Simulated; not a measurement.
# What PBEsol and r²SCAN cost for Pb2C

The system is a crystal of composition Pb2C. A relaxation of cell and atoms at the r²SCAN level (3 atoms, 6×6×6 k mesh) took 53 s, on 1 thread of a virtual AMD Turin (Zen 5). Every run below took under five minutes.

Starting cell: 3 atoms, space group R-3m, edges of 4.892 Å, angles of 34.9°, 11.38 Å³ per atom. Relaxation of cell and atoms, run with an electronic-structure code. Settings: plane waves to 500 eV with PAW; a 6×6×6 k mesh; no spin polarisation. r²SCAN took 53 s on 1 thread of a virtual AMD Turin (Zen 5). Result: relaxed volume 23.57 Å³/atom, no gap.

Starting cell: 3 atoms, space group R-3m, edges of 6.198 Å, angles of 33.8°, 21.90 Å³ per atom. Relaxation of cell and atoms, computed with an electronic-structure code. Settings: plane waves to 420 eV with PAW; a 12×12×12 k mesh; no spin polarisation. PBEsol took 84 s on 1 thread of an Intel Xeon Platinum 8259CL (Cascade Lake). Result: relaxed volume 21.96 Å³/atom, no gap.

The r²SCAN run was launched with `dft run input.yaml --threads 1 --pin off --max-ram 2560MiB --backend cpu --events-out ev --progress --plain --runs-dir out`.

Times are wall-clock times, each measured once on a shared host, where other jobs can slow it. The times of the program are those of a development build of December 2026. The results hold for the settings shown, and need not be converged.
